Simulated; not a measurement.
# C5H12O2: results and run times by method

C5H12O2 (SMILES OCCCCCO) has 19 atoms, and is taken here as neutral and with spin multiplicity 1. A run at the CCSD(T)/def2-TZVPP level (385 basis functions) needed 12 s, on one NVIDIA H100 GPU and 2 threads of an AMD EPYC 7R13 (Zen 3). Every run below took under a minute.

Neighbour distances: C–O 1.41 Å, C–C 1.52 Å, O–H 0.96 Å, C–H 1.09 to 1.10 Å. Single points, run with an electronic-structure code. Hardware for each run: one NVIDIA H100 GPU and 2 threads of an AMD EPYC 7R13 (Zen 3).

| Method | Basis | Energy (hartree) | Correlation energy (hartree) | HOMO–LUMO gap (eV) | Dipole (D) | Wall time | Notes |
| --- | --- | --- | --- | --- | --- | --- | --- |
| BLYP-D4 | def2-TZVPP (385 functions) | −348.21438 | – | 6.03 | – | 1.9 s |  |
| revPBE-D4 | def2-TZVPP (385 functions) | −348.26228 | – | 6.15 | – | 1.6 s |  |
| B97M-V | def2-TZVPP (385 functions) | −348.29048 | – | 6.85 | – | 2.4 s |  |
| r²SCAN-D4 | def2-TZVPP (385 functions) | −348.13632 | – | 7.18 | 2.21 | 2.2 s | also forces |
| HSE06-D4 | def2-TZVPP (385 functions) | −347.92139 | – | 7.83 | – | 2.4 s |  |
| LC-ωPBE | def2-TZVPP (385 functions) | −348.13192 | – | 13.50 | – | 2.2 s |  |
| PBE0-D4 | def2-TZVPP (385 functions) | −347.94147 | – | 8.61 | – | 1.7 s |  |
| PBE-QIDH | def2-TZVPP (385 functions) | −347.88620 | – | – | – | 2.4 s | 7 frozen orbitals |
| MP2 | def2-QZVPP (759 functions) | −347.64344 | −1.44804 | – | – | 4.3 s | 7 frozen orbitals |
| RPA@PBE | def2-TZVPP (385 functions) | −348.30388 | −2.19507 | – | – | 4.0 s | 7 frozen orbitals |
| CCSD(T) | def2-TZVPP (385 functions) | −347.64427 | −1.46531 | – | – | 12 s | 7 frozen orbitals |

No ratio to BLYP-D4/def2-TZVPP is drawn for the higher levels, because of different settings or a GPU on a shared host.

The CCSD(T)/def2-TZVPP run was launched with `dft run in.yaml --threads 2 --pin off --events-out ev --progress --plain --max-ram 31744MiB --backend cuda --devices 0, --max-vram 18GiB`.

Each time is the wall time of a single run on a shared host, where other jobs can slow it. Other jobs may have used the GPU too. The times of the program are those of a development build of December 2026. Unless noted, its times include a search for a lower state from other starts. Results belong to these settings; their convergence is not shown here.
